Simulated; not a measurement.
# SnSiNH7: results and run times by method

SnSiNH7 (SMILES [SiH3][NH2+][SnH2-]) has 10 atoms, and is taken here as neutral and with spin multiplicity 1. A run at the CCSD(T)/def2-TZVP level (160 basis functions) needed 51 s, on 2 threads of an Intel Xeon Platinum 8375C (Ice Lake).

Neighbour distances include: Sn–N 2.46 Å, Si–N 1.80 Å, Sn–H 1.80 Å, Si–H 1.48 to 1.50 Å. Single points, computed with an electronic-structure code. Settings: core potential. Hardware for each run: 2 threads of an Intel Xeon Platinum 8375C (Ice Lake).

| Method | Basis | Energy (hartree) | Correlation energy (hartree) | HOMO–LUMO gap (eV) | Dipole (D) | Wall time | Notes |
| --- | --- | --- | --- | --- | --- | --- | --- |
| PBE0 | def2-TZVPD (199 functions) | −562.59573 | – | 4.49 | 3.72 | 5.7 s | also forces |
| CCSD(T) | def2-TZVP (160 functions) | −561.56153 | −0.72011 | – | – | 51 s | 10 frozen orbitals |

No ratio is drawn from the two times, since the runs differ in settings.

Another geometry was used too. Neighbour distances include: Sn–N 2.52 Å, Si–N 1.77 Å, Sn–H 1.80 Å, Si–H 1.45 to 1.47 Å. Single point, run with an electronic-structure code. Settings: def2-SVP (93 functions); no search from other starts; core potential. r²SCAN-D4 took 2.1 s on 2 threads of an Intel Xeon Platinum 8375C (Ice Lake). Result: energy −562.62217 hartree, HOMO–LUMO gap 3.45 eV.

The CCSD(T)/def2-TZVP run was launched with `dft run input.yaml --threads 2 --pin off --max-ram 4350MiB --events-out events.jsonl --progress --plain --runs-dir runs`.

Times are wall-clock times, each measured once on a host shared with other jobs, which makes it rough. The times of the program are those of a development build of December 2026. Unless noted, its times include a search for a lower state from other starts. Results belong to these settings; their convergence is not shown here.
